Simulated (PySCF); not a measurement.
# Timings for OsO3Cl: M06-L, PBE0 and more

OsO3Cl has 5 atoms, and is taken here with a charge of −1 and with spin multiplicity 1. A run at the PBE0 level (92 basis functions) needed 3.4 s in PySCF, on 2 threads of an Arm Neoverse V1, building on an earlier run. Every run below took under ten seconds.

Neighbour distances: Os–Cl 2.48 Å, Os–O 1.74 to 1.75 Å. Single points with forces, computed with PySCF 2.14.0. Settings: Os def2-SVP with ECP60, O def2-SVP, Cl def2-SVP (92 functions); density fitting; started from an earlier run. Each one ran with 2 threads of an Arm Neoverse V1.
- M06-L: 5.2 s; energy −776.38983 hartree, HOMO–LUMO gap 1.30 eV
- PBE0: 3.4 s; energy −775.93613 hartree, HOMO–LUMO gap 3.27 eV
- TPSSh: 4.7 s; energy −776.35842 hartree, HOMO–LUMO gap 2.13 eV
- ωB97X: 4.6 s; energy −776.26715 hartree, HOMO–LUMO gap 7.76 eV

No ratio to M06-L is drawn for PBE0, TPSSh or ωB97X, because of a start from an earlier run.

The PBE0 run was launched with `OMP_NUM_THREADS=2 python run.py`.

Times are wall-clock times, each measured once on a shared host, where other jobs can slow it. The results hold for the settings shown, and need not be converged.
